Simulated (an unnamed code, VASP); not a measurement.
# The cost of calculations on CsLi2F3

The system is a crystal of composition CsLi2F3. A relaxation of cell and atoms at the r²SCAN+rVV10 level (6 atoms, 12×12×4 k mesh) finished in 2.4 min in the unnamed code, on 2 threads of an Arm Neoverse V1.

Starting cell: 6 atoms, space group P3m1, edges of 3.515, 3.515 and 9.248 Å, angles of 90°, 90° and 120°, 16.50 Å³ per atom. Relaxation of cell and atoms, computed with the unnamed code. Settings: plane waves to 500 eV with PAW; a 12×12×4 k mesh; no spin polarisation. r²SCAN+rVV10 took 2.4 min on 2 threads of an Arm Neoverse V1. Result: relaxed volume 16.35 Å³/atom, gap 5.70 eV.

The cell is the same as at the start above. Single point with forces and stress, run with VASP 6.6.1. Settings: plane waves to 750 eV with PAW (Cs_sv, F, Li_sv); a 9×9×4 k mesh; no spin polarisation; PBEsol. Result: gap 5.19 eV, pressure 0.0 GPa, largest force 0.032 eV/Å.

The r²SCAN+rVV10 run was launched with `dft run input.yaml --threads 2 --pin off --max-ram 2211MiB --backend cpu --events-out ev --progress --plain --runs-dir out`.

Each time is the wall time of a single run on a host shared with other jobs, which makes it rough. The times of the unnamed code are those of a development build of December 2026. Gaps are read on the k mesh, which can miss the band edges. The results hold for the settings shown, and need not be converged.
